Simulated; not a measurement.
GeHSeF3 at 11 levels of theory: results, times and hardware

GeHSeF3 (SMILES [F][Ge]([F])([F])[SeH]) has 6 atoms, and is taken here as neutral and with spin multiplicity 1. A run at the CCSD(T)/def2-TZVPP level (203 basis functions) needed 2.9 min, on 4 threads of an Arm Neoverse V2. Every run below took under five minutes.

Neighbour distances: Ge–Se 2.30 Å, Ge–F 1.71 Å, Se–H 1.47 Å. Single points, computed with an electronic-structure code. Each run used 4 threads of an Arm Neoverse V2.

Method      Basis                       Energy (hartree)  Correlation energy (hartree)  HOMO–LUMO gap (eV)  Dipole (D)  Wall time  Notes
LDA         def2-TZVPP (203 functions)  −4770.50289       –                             4.29                –           1.1 s
BLYP-D4     def2-TZVPP (203 functions)  −4779.05992       –                             4.33                –           1.6 s
B97M-V      def2-TZVPP (203 functions)  −4778.04149       –                             5.20                –           7.0 s
r²SCAN-D4   def2-TZVPP (203 functions)  −4778.84015       –                             5.05                2.74        4.3 s      also forces
HSE06-D4    def2-TZVPP (203 functions)  −4778.14162       –                             5.92                –           3.2 s
PBE0-D4     def2-TZVPP (203 functions)  −4778.14965       –                             6.69                –           3.0 s
r²SCANh-D4  def2-TZVPP (203 functions)  −4778.81138       –                             5.85                –           5.5 s
PBE-QIDH    def2-TZVPP (203 functions)  −4777.47221       –                             –                   –           5.5 s      21 frozen orbitals
MP2         def2-QZVPP (379 functions)  −4776.40986       −1.90221                      –                   –           18 s       21 frozen orbitals
RPA@PBE     def2-TZVPP (203 functions)  −4776.18290       −1.87272                      –                   –           4.3 s      21 frozen orbitals
CCSD(T)     def2-TZVPP (203 functions)  −4775.70684       −1.30368                      –                   –           2.9 min    21 frozen orbitals

On like hardware and at like settings, PBE-QIDH/def2-TZVPP took about 5.0 times as long as LDA/def2-TZVPP, RPA@PBE/def2-TZVPP about 3.9 times and CCSD(T)/def2-TZVPP about 160 times. No ratio to LDA/def2-TZVPP is drawn for r²SCAN-D4/def2-TZVPP or MP2/def2-QZVPP, since the runs differ in settings.

The CCSD(T)/def2-TZVPP run was launched with:
    dft run in.yaml --threads 4 --pin off --events-out ev --progress --plain --max-ram 10444MiB

Times are wall-clock times, each measured once on a host shared with other jobs, which makes it rough. The program was a development build of December 2026, and later builds may differ in speed. Unless noted, its times include a search for a lower state from other starts. The results hold for the settings shown, and need not be converged.
